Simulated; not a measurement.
# How long does RPA@HF take for Nb3S3?

Nb3S3 has 6 atoms, and is taken here with a charge of +1 and with spin multiplicity 1. A run at the RPA@HF/def2-mTZVPP level (180 basis functions) needed 3.2 s, on 4 threads of an Intel Xeon 6975P-C (Granite Rapids).

Neighbour distances: Nb–Nb 2.38 to 2.89 Å, Nb–S 2.31 to 2.56 Å. Single points, run with an electronic-structure code. Settings: no search from other starts; core potential. Each one ran with 4 threads of an Intel Xeon 6975P-C (Granite Rapids).
- PBE-D4 (def2-TZVP, 231 functions; started from an earlier run): 2.3 s; energy −1365.10277 hartree, HOMO–LUMO gap 0.75 eV
- r²SCAN-D4 (def2-TZVP, 231 functions; started from an earlier run): 6.0 s; energy −1365.51755 hartree, HOMO–LUMO gap 0.92 eV
- PBE0-D4 (def2-TZVP, 231 functions): 4.3 s; energy −1365.04094 hartree, HOMO–LUMO gap 2.29 eV
- RPA@HF (def2-mTZVPP, 180 functions; 15 frozen orbitals): 3.2 s; energy −1362.85903 hartree, correlation energy −1.33403 hartree

No ratio to PBE-D4/def2-TZVP is drawn for r²SCAN-D4/def2-TZVP, PBE0-D4/def2-TZVP or RPA@HF/def2-mTZVPP, because of different settings or a start from an earlier run.

The RPA@HF/def2-mTZVPP run was launched with `dft run in.yaml --threads 4 --pin off --events-out ev --progress --plain --max-ram 4787MiB`.

Each time is the wall time of a single run on a host shared with other jobs, which makes it rough. The program was a development build of December 2026, and later builds may differ in speed. The results hold for the settings shown, and need not be converged.
